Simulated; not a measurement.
# Hf32AsO62: results and run times by method

The system is a supercell of composition Hf32AsO62 with a charge of −1 per cell. A run at the HSE06 level (95 atoms, 1×1×1 shifted k mesh) took 53 s, on one NVIDIA GB200 GPU and 8 threads of an Arm Neoverse V2.

Cell: 95 atoms, edges of 10.192, 10.353 and 10.541 Å, angles of 90°, 99.6° and 90°, 11.54 Å³ per atom. Single points with forces, populations and analysis of states, run with an electronic-structure code. Settings: a 1×1×1 shifted k mesh; no spin polarisation; symmetry off.
- PBE (plane waves to 420 eV with PAW): 8.0 s on one NVIDIA H100 GPU and 4 threads of an AMD EPYC 7R13 (Zen 3); gap 1.37 eV, largest force 0.263 eV/Å
- r²SCAN (plane waves to 500 eV with PAW): 12 s on one NVIDIA H100 GPU and 4 threads of an AMD EPYC 7R13 (Zen 3); gap 1.64 eV, largest force 0.297 eV/Å
- HSE06 (plane waves to 420 eV with PAW): 53 s on one NVIDIA GB200 GPU and 8 threads of an Arm Neoverse V2; gap 2.23 eV, largest force 0.216 eV/Å
- PBE0 (plane waves to 420 eV with PAW): 1.8 min on one NVIDIA H100 GPU and 4 threads of an AMD EPYC 7R13 (Zen 3); gap 2.96 eV, largest force 0.222 eV/Å

No ratio to PBE is drawn for r²SCAN, HSE06 or PBE0, because of different hardware or settings or a GPU on a shared host. From PBE to HSE06 the gap goes from 1.37 to 2.23 eV.

The HSE06 run was launched with `dft run in.yaml --threads 8 --pin off --max-ram 118750MiB --runs-dir r --events-out ev --progress --plain --backend cuda --devices 0, --max-vram 170GiB`.

Each time is the wall time of a single run on a host shared with other jobs, which makes it rough. Other jobs may have used the GPU too. The times of the program are those of a development build of December 2026. Gaps lie between the cell's highest filled and lowest empty level on the k mesh. Results belong to these settings; their convergence is not shown here.
